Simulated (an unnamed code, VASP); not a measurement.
What PBE and PBE0 cost for K2AgAs

The system is a periodic cell of composition K2AgAs. A run at the PBE0 level (8 atoms, 2×2×2 k mesh) finished in 17 min in VASP, with 1 MPI rank on an AMD EPYC 9R14 (Zen 4).

Starting cell: 8 atoms, edges of 6.386, 6.386 and 6.020 Å, angles of 90°, 90° and 103.4°, 29.86 Å³ per atom. Relaxation of cell and atoms, run with the unnamed code. Settings: plane waves to 420 eV with PAW; a 6×6×6 k mesh; no spin polarisation; PBE. Result: relaxed volume 30.81 Å³/atom, gap 1.08 eV.

Another cell: 8 atoms, edges of 6.486, 6.486 and 6.114 Å, angles of 90°, 90° and 76.6°, 31.28 Å³ per atom. Single point with forces and stress, run with VASP 6.6.1. Settings: plane waves to 400 eV with PAW (Ag, As, K_sv); a 2×2×2 k mesh; no spin polarisation. PBE0 took 17 min with 1 MPI rank on an AMD EPYC 9R14 (Zen 4). Result: gap 2.32 eV, pressure −0.9 GPa, largest force 0.312 eV/Å.

The time of PBE0 includes a first step with PBE, which took 33 s.

Each step of the PBE0 run was launched with:
    mpirun -np 1 vasp_std > vasp.out

Times are wall-clock times, each measured once on a host shared with other jobs, which makes it rough. Gaps are read on the k mesh, which can miss the band edges. Results belong to these settings; their convergence is not shown here.
